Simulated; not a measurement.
# The cost of calculations on SnSiNHCl

SnSiNHCl (SMILES Cl[Si][N][SnH]) has 5 atoms, and is taken here as neutral and with spin multiplicity 2. A run at the r²SCAN-D4/def2-SVP level (81 basis functions) finished in 4.2 s, on 1 thread of an Intel Xeon at 2.7 GHz. Every run below took under ten seconds.

Neighbour distances: Sn–N 2.02 Å, Si–Cl 2.04 Å, Si–N 1.62 Å, Sn–H 1.89 Å. Single points, run with an electronic-structure code. Settings: unrestricted. Each run used 1 thread of an Intel Xeon at 2.7 GHz.

| Method | Basis | Energy (hartree) | Wall time | Notes |
| --- | --- | --- | --- | --- |
| r²SCAN-D4 | def2-SVP (81 functions) | −1019.04303 | 4.2 s | no search from other starts; core potential |
| HF | STO-3G (51 functions) | −6757.76756 | 6.6 s |  |

No ratio is drawn from the two times, since the runs differ in settings. ⟨S²⟩ of the unrestricted determinant reaches 1.10, against 0.75 for a pure spin state.

The r²SCAN-D4/def2-SVP run was launched with `dft run input.yaml --threads 1 --pin off --max-ram 2610MiB --events-out events.jsonl --progress --plain --runs-dir runs`.

Each time is the wall time of a single run on a host shared with other jobs, which makes it rough. The times of the program are those of a development build of December 2026. Unless noted, its times include a search for a lower state from other starts. Results belong to these settings; their convergence is not shown here.
